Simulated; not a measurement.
# C2H7ClN2Si: results and run times by method

C2H7ClN2Si (SMILES C=NC[SiH](N)Cl) has 13 atoms, and is taken here as neutral and with spin multiplicity 1. A geometry optimisation at the PBE0/def2-SVP level (127 basis functions) needed 4.2 min, on 2 threads of an AMD EPYC (Zen 3). Every run below took under five minutes.

Neighbour distances at the start include: Si–Cl 2.09 Å, Si–N 1.71 Å, Si–C 1.95 Å, C–N 1.28 to 1.45 Å. Geometry optimisations, computed with an electronic-structure code.
- B3LYP-D4 (STO-3G, 45 functions): 2.0 min on 1 thread of an Intel Xeon Platinum 8488C (Sapphire Rapids); energy −928.91224 hartree, dipole 1.65 D
- PBE0 (def2-SVP, 127 functions): 4.2 min on 2 threads of an AMD EPYC (Zen 3); energy −938.80863 hartree, dipole 0.88 D

No cost ratio is given, since the runs differ in hardware and settings.

The PBE0/def2-SVP run was launched with `dft run input.yaml --threads 2 --pin off --max-ram 3072MiB --backend cpu --events-out ev --progress --plain --runs-dir out`.

Times are wall-clock times, each measured once on a shared host, where other jobs can slow it. The times of the program are those of a development build of December 2026. Unless noted, its times include a search for a lower state from other starts. The results hold for the settings shown, and need not be converged.
